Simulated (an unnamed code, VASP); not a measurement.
# Ag2CdSiS4 at 3 levels of theory: results, times and hardware

The system is a crystal of composition Ag2CdSiS4. A run at the r²SCAN level (8 atoms, 6×6×6 k mesh) took 33 s in the unnamed code, on 2 threads of an Arm Neoverse V1.

Cell: 8 atoms, space group I-4, edges of 6.758 Å, angles of 129.6°, 129.6° and 74°, 22.32 Å³ per atom. Single points with forces and stress, computed with the unnamed code. Settings: a 6×6×6 k mesh; no spin polarisation. Each one ran with 2 threads of an Arm Neoverse V1.

| Method | Basis | Gap (eV) | Pressure (GPa) | Largest force (eV/Å) | Wall time | Notes |
| --- | --- | --- | --- | --- | --- | --- |
| PBE | PAW, 420 eV | 1.28 | 1.6 | 0.196 | 20 s | also bands on a path |
| r²SCAN | PAW, 500 eV | 1.73 | 0.0 | 0.003 | 33 s |  |

No cost ratio is given, since the runs differ in settings.

Starting cell: 8 atoms, space group I-4, edges of 6.718 Å, angles of 130.2°, 130.2° and 73.1°, 21.58 Å³ per atom. Relaxation of cell and atoms, run with VASP 6.6.1. Settings: plane waves to 550 eV with PAW (Ag, Cd, S, Si); a 6×6×6 k mesh; no spin polarisation; r²SCAN+rVV10 with 1 MPI rank on an AMD EPYC (Zen 5). Result: relaxed volume 21.99 Å³/atom, gap 1.71 eV.

The r²SCAN run was launched with `dft run input.yaml --threads 2 --pin off --max-ram 3686MiB --backend cpu --events-out ev --progress --plain --runs-dir out`.

Times are wall-clock times, each measured once on a shared host, where other jobs can slow it. The unnamed code was a development build of December 2026, and later builds may differ in speed. Gaps are read on the k mesh, which can miss the band edges. Results belong to these settings; their convergence is not shown here.
